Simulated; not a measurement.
# What HF and r²SCAN cost for GaBSiH3Cl

GaBSiH3Cl has 7 atoms, and is taken here as neutral and with spin multiplicity 1. A run at the r²SCAN-D4/def2-SVP level (97 basis functions) finished in 2.5 s, on 1 thread of an Intel Xeon Platinum 8259CL (Cascade Lake).

Neighbour distances: Ga–Cl 2.18 Å, B–Si 1.82 Å, Si–H 1.48 Å, B–H 1.15 Å. No bond of normal length joins BSiH3 and GaCl, which come within 3.09 Å. Single points, run with an electronic-structure code. Each one ran with 1 thread of an Intel Xeon Platinum 8259CL (Cascade Lake).
- r²SCAN-D4 (def2-SVP, 97 functions; no search from other starts): 2.5 s; energy −2700.54742 hartree, HOMO–LUMO gap 1.50 eV
- HF (STO-3G, 44 functions): 1.9 s; energy −2667.01850 hartree

No cost ratio is given, since the runs differ in settings.

The r²SCAN-D4/def2-SVP run was launched with `dft run input.yaml --threads 1 --pin off --max-ram 2610MiB --events-out events.jsonl --progress --plain --runs-dir runs`.

Each time is the wall time of a single run on a host shared with other jobs, which makes it rough. The program was a development build of December 2026, and later builds may differ in speed. Unless noted, its times include a search for a lower state from other starts. Results belong to these settings; their convergence is not shown here.
